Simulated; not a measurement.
# What PBE and r²SCAN cost for BaMgF4

The system is a crystal of composition BaMgF4. A run at the r²SCAN level (12 atoms, 4×4×4 k mesh) finished in 21 s, on 1 thread of an Intel Xeon 6975P-C (Granite Rapids).

Cell: 12 atoms, space group I4_1/amd, edges of 6.734 Å, angles of 107°, 107° and 114.6°, 19.47 Å³ per atom. Single points with forces and stress, run with an electronic-structure code. Settings: a 4×4×4 k mesh; no spin polarisation. Each one ran with 1 thread of an Intel Xeon 6975P-C (Granite Rapids).
- PBE (plane waves to 420 eV with PAW): 7.8 s; gap 6.41 eV, pressure 0.0 GPa, largest force 0.000 eV/Å
- r²SCAN (plane waves to 500 eV with PAW): 21 s; gap 7.08 eV, pressure −1.7 GPa, largest force 0.168 eV/Å

No cost ratio is given, since the runs differ in settings.

The r²SCAN run was launched with `dft run input.yaml --threads 1 --pin off --max-ram 2560MiB --backend cpu --events-out ev --progress --plain --runs-dir out`.

Each time is the wall time of a single run on a shared host, where other jobs can slow it. The times of the program are those of a development build of December 2026. Gaps are read on the k mesh, which can miss the band edges. Results belong to these settings; their convergence is not shown here.
